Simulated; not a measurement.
What PBE and r²SCAN cost for C12H24Br3MnO3

C12H24Br3MnO3 has 43 atoms, and is taken here as neutral and with spin multiplicity 5, which need not be its ground state. A geometry optimisation at the r²SCAN-D4/def2-SVP level (457 basis functions) finished in 94 s, on one NVIDIA H100 GPU and 2 threads of an AMD EPYC 7R13 (Zen 3).

Neighbour distances at the start include: Mn–Br 2.29 to 2.37 Å, Mn–O 2.21 to 2.52 Å, C–O 1.42 to 1.44 Å, C–C 1.52 to 1.53 Å. No bond of normal length joins C8H16Br3MnO2 and C4H8O, which come within 2.50 Å. Geometry optimisations, computed with an electronic-structure code. Settings: def2-SVP (457 functions); unrestricted; no search from other starts; density fitting.

Method     Energy (hartree)  Dipole (D)  Wall time  Hardware
PBE-D4     −9567.21950       9.16        54 s       1 × NVIDIA H100 + 4 threads, AMD EPYC 7R13 (Zen 3)
r²SCAN-D4  −9569.04055       10.17       94 s       1 × NVIDIA H100 + 2 threads, AMD EPYC 7R13 (Zen 3)

No cost ratio is given, since the runs differ in hardware. ⟨S²⟩ of the unrestricted determinant reaches 6.19, against 6.00 for a pure spin state.

The r²SCAN-D4 run was launched with:
    dft run in.yaml --threads 2 --pin off --events-out ev --progress --plain --max-ram 22528MiB --backend cuda --devices 0, --max-vram 18GiB

Each time is the wall time of a single run on a host shared with other jobs, which makes it rough. Other jobs may have used the GPU too. The program was a development build of December 2026, and later builds may differ in speed. The results hold for the settings shown, and need not be converged.
